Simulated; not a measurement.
# C4H7N: results and run times by method

C4H7N (SMILES C=CNC=C) has 12 atoms, and is taken here as neutral and with spin multiplicity 3, which need not be its ground state. A run at the B3LYP/6-31G* level (89 basis functions) took 37 s, on 1 thread of an Arm Neoverse V2. Every run below took under a minute.

Neighbour distances: C–N 1.37 Å, C–C 1.33 Å, N–H 1.01 Å, C–H 1.08 to 1.09 Å. Single points, computed with an electronic-structure code. Settings: unrestricted. Hardware for each run: 1 thread of an Arm Neoverse V2.

| Method | Basis | Energy (hartree) | Wall time |
| --- | --- | --- | --- |
| HF | 3-21G (59 functions) | −208.65446 | 2.6 s |
| B3LYP | 6-31G* (89 functions) | −211.20101 | 37 s |

No ratio is drawn from the two times, since the runs differ in settings.

The B3LYP/6-31G* run was launched with `dft run in.yaml --threads 1 --pin off --max-ram 2610MiB --events-out events.jsonl --progress --plain --runs-dir runs`.

Times are wall-clock times, each measured once on a shared host, where other jobs can slow it. The times of the program are those of a development build of December 2026. Unless noted, its times include a search for a lower state from other starts. The results hold for the settings shown, and need not be converged.
